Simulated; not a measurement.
# The cost of calculations on CH6FNOSi2

CH6FNOSi2 (SMILES N[Si]1(F)CO[SiH2]1) has 12 atoms, and is taken here as neutral and with spin multiplicity 1. A run at the CCSD(T)/def2-TZVPP level (292 basis functions) needed 7.5 s, on one NVIDIA H100 GPU and 2 threads of an AMD EPYC 7R13 (Zen 3). Every run below took under ten seconds.

Neighbour distances include: Si–Si 2.32 Å, Si–F 1.61 Å, Si–O 1.68 Å, Si–N 1.70 Å. Single points, computed with an electronic-structure code. Hardware for each run: one NVIDIA H100 GPU and 2 threads of an AMD EPYC 7R13 (Zen 3).

| Method | Basis | Energy (hartree) | Correlation energy (hartree) | HOMO–LUMO gap (eV) | Dipole (D) | Wall time | Notes |
| --- | --- | --- | --- | --- | --- | --- | --- |
| PBE-D4 | def2-TZVPP (292 functions) | −850.18133 | – | 5.20 | 2.37 | 3.2 s | also forces |
| r²SCAN-D4 | def2-TZVPP (292 functions) | −850.58510 | – | 5.82 | 2.41 | 3.7 s | also forces |
| B3LYP-D4 | def2-TZVPP (292 functions) | −850.82622 | – | 6.88 | 2.43 | 4.1 s | also forces |
| PBE0-D4 | def2-TZVPP (292 functions) | −850.24413 | – | 7.26 | – | 3.3 s |  |
| ωB97X-V | def2-TZVPP (292 functions) | −850.58812 | – | 11.56 | – | 4.7 s |  |
| B2PLYP | def2-TZVPP (292 functions) | −850.34622 | – | – | – | 4.0 s | 14 frozen orbitals |
| MP2 | def2-QZVPP (548 functions) | −849.44212 | −1.18512 | – | – | 5.5 s | 14 frozen orbitals |
| CCSD(T) | def2-TZVPP (292 functions) | −849.40405 | −1.17841 | – | – | 7.5 s | 14 frozen orbitals |

No ratio to PBE-D4/def2-TZVPP is drawn for the higher levels, because of different settings or a GPU on a shared host.

The CCSD(T)/def2-TZVPP run was launched with `dft run in.yaml --threads 2 --pin off --events-out ev --progress --plain --max-ram 22528MiB --backend cuda --devices 0, --max-vram 18GiB`.

Times are wall-clock times, each measured once on a host shared with other jobs, which makes it rough. Other jobs may have used the GPU too. The times of the program are those of a development build of December 2026. Unless noted, its times include a search for a lower state from other starts. Results belong to these settings; their convergence is not shown here.
